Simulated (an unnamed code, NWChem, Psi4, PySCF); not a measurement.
What BLYP and CCSD(T) cost for SnH4S

SnH4S has 6 atoms, and is taken here as neutral and with spin multiplicity 1. A run at the CCSD(T)/def2-TZVPD level (138 basis functions) took 9.0 s in the unnamed code, on 4 threads of an Arm Neoverse V1, building on an earlier run.

Neighbour distances: Sn–S 2.43 Å, Sn–H 1.71 to 1.72 Å, S–H 1.35 Å. Single points, run with the unnamed code. Each one ran with 4 threads of an Arm Neoverse V1.

Method        Basis                       Energy (hartree)  Correlation energy (hartree)  HOMO–LUMO gap (eV)  Wall time  Notes
BLYP-D4       def2-TZVP (111 functions)   −614.85006        –                             4.39                0.70 s     no search from other starts; core potential; started from an earlier run
revPBE-D4     def2-TZVP (111 functions)   −614.89177        –                             4.55                0.65 s     no search from other starts; core potential; started from an earlier run
B97M-V        def2-TZVP (111 functions)   −614.81399        –                             5.13                2.7 s      no search from other starts; core potential; started from an earlier run
r²SCAN-D4     def2-TZVP (111 functions)   −614.95966        –                             5.08                1.6 s      no search from other starts; core potential; started from an earlier run
HF            STO-3G (40 functions)       −6358.82057       –                             16.17               0.20 s     no search from other starts
B3LYP-D4      def2-TZVP (111 functions)   −615.01207        –                             6.04                0.85 s     no search from other starts; core potential; started from an earlier run
CAM-B3LYP-D4  def2-TZVP (111 functions)   −614.90357        –                             8.76                0.90 s     no search from other starts; core potential; started from an earlier run
HSE06-D4      def2-TZVP (111 functions)   −614.76442        –                             5.79                0.90 s     no search from other starts; core potential; started from an earlier run
PBE-QIDH      def2-TZVP (111 functions)   −614.48317        –                             –                   1.4 s      9 frozen orbitals; no search from other starts; core potential; started from an earlier run
MP2           def2-TZVP (111 functions)   −613.72561        −0.49933                      –                   0.60 s     9 frozen orbitals; no search from other starts; core potential; started from an earlier run
RPA@PBE       def2-TZVP (111 functions)   −613.98880        −0.79869                      –                   1.4 s      9 frozen orbitals; no search from other starts; core potential; started from an earlier run
CCSD(T)       def2-TZVPD (138 functions)  −613.78045        −0.55327                      –                   9.0 s      9 frozen orbitals; no search from other starts; core potential; started from an earlier run
CCSDT         STO-3G (40 functions)       −6358.91143       −0.09084                      –                   0.40 s     23 frozen orbitals

No ratio to BLYP-D4/def2-TZVP is drawn for the higher levels, because of different settings or a start from an earlier run.

Another geometry was used too. Neighbour distances: Sn–S 2.39 Å, Sn–H 1.66 to 1.68 Å, S–H 1.32 Å. Single points, run with Psi4 1.11. Settings: core potential.

Method      Basis                      Energy (hartree)  Correlation energy (hartree)  HOMO–LUMO gap (eV)  Dipole (D)  Hardware                                               Notes
BLYP        def2-SVPD (91 functions)   −614.68994        –                             4.51                1.32        1 thread, Intel Xeon Platinum 8488C (Sapphire Rapids)
HF          def2-TZVP (111 functions)  −613.22568        –                             12.24               1.55        1 thread, Intel Xeon Platinum 8488C (Sapphire Rapids)  also forces
PBE0        def2-SVP (64 functions)    −614.61920        –                             6.89                1.51        1 thread, Intel Xeon Platinum 8259CL (Cascade Lake)    also forces
DSD-PBEP86  def2-TZVP (111 functions)  −614.23417        –                             –                   –           1 thread, AMD EPYC 9R45 (Zen 5)                        9 frozen orbitals; density fitting for correlation
MP2         def2-TZVP (111 functions)  −613.72630        −0.50061                      –                   –           1 thread, Intel Xeon Platinum 8488C (Sapphire Rapids)  9 frozen orbitals
MP3         def2-TZVP (111 functions)  −613.74856        −0.52288                      –                   –           1 thread, AMD EPYC 9R45 (Zen 5)                        9 frozen orbitals
CCSD        def2-TZVP (111 functions)  −613.75624        −0.53056                      –                   –           1 thread, Intel Xeon Platinum 8488C (Sapphire Rapids)  9 frozen orbitals

MP2/def2-TZVP gives 94 % of the correlation energy of CCSD/def2-TZVP.

Another geometry was used too. Neighbour distances: Sn–S 2.41 Å, Sn–H 1.70 to 1.71 Å, S–H 1.34 Å. Single points, computed with NWChem 7.3.0. Settings: STO-3G (40 functions). Each one ran with 1 thread of an Intel Xeon 6975P-C (Granite Rapids).

Method   Energy (hartree)  Correlation energy (hartree)  HOMO–LUMO gap (eV)  Dipole (D)  Notes
BLYP     −6361.32697       –                             5.93                0.98        also forces
HF       −6358.82382       –                             –                   –           also forces
PBE0     −6361.11227       –                             8.50                1.21        also forces
CCSD(T)  −6358.91255       −0.08873                      –                   –           23 frozen orbitals

At the same numerical settings on the same kind of machine, PBE0 took about as long as BLYP. No ratio to BLYP is drawn for CCSD(T), since the runs differ in settings.

The geometry is the same as just above. Single points, run with PySCF 2.14.0. Settings: STO-3G (40 functions). Hardware for each run: 1 thread of an Intel Xeon at 2.7 GHz.

Method   Energy (hartree)  Correlation energy (hartree)  HOMO–LUMO gap (eV)  Dipole (D)  Notes
BLYP     −6361.32697       –                             5.93                0.98        also forces
HF       −6358.82382       –                             16.39               1.42        also forces
PBE0     −6361.11227       –                             8.50                1.21        also forces
CCSD(T)  −6358.91255       −0.08873                      –                   –           23 frozen orbitals

At the same numerical settings on the same kind of machine, PBE0 took about as long as BLYP. No ratio to BLYP is drawn for CCSD(T), since the runs differ in settings.

The CCSD(T)/def2-TZVPD run was launched with:
    dft run in.yaml --threads 4 --pin off --events-out ev --progress --plain --max-ram 3916MiB

Each time is the wall time of a single run on a shared host, where other jobs can slow it. The times of the unnamed code are those of a development build of December 2026. Unless noted, its times include a search for a lower state from other starts. Results belong to these settings; their convergence is not shown here.
